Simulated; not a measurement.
# How long does r²SCAN take for C5H9BCl2?

C5H9BCl2 (SMILES CC1CCC1B(Cl)Cl) has 17 atoms, and is taken here as neutral and with spin multiplicity 1. A run at the r²SCAN-D4/def2-SVP level (165 basis functions) finished in 3.3 s, on 4 threads of an Arm Neoverse V1. Every run below took under ten seconds.

Neighbour distances: B–Cl 1.72 Å, C–C 1.52 to 1.57 Å, B–C 1.58 Å, C–H 1.09 Å. Single points, computed with an electronic-structure code. Each one ran with 4 threads of an Arm Neoverse V1.

| Method | Basis | Energy (hartree) | Wall time | Notes |
| --- | --- | --- | --- | --- |
| r²SCAN-D4 | def2-SVP (165 functions) | −1140.62754 | 3.3 s | no search from other starts |
| HF | STO-3G (57 functions) | −1125.90437 | 0.28 s |  |

No cost ratio is given, since the runs differ in settings.

The r²SCAN-D4/def2-SVP run was launched with `dft run input.yaml --threads 4 --pin off --max-ram 7830MiB --events-out events.jsonl --progress --plain --runs-dir runs`.

Each time is the wall time of a single run on a host shared with other jobs, which makes it rough. The times of the program are those of a development build of December 2026. Unless noted, its times include a search for a lower state from other starts. The results hold for the settings shown, and need not be converged.
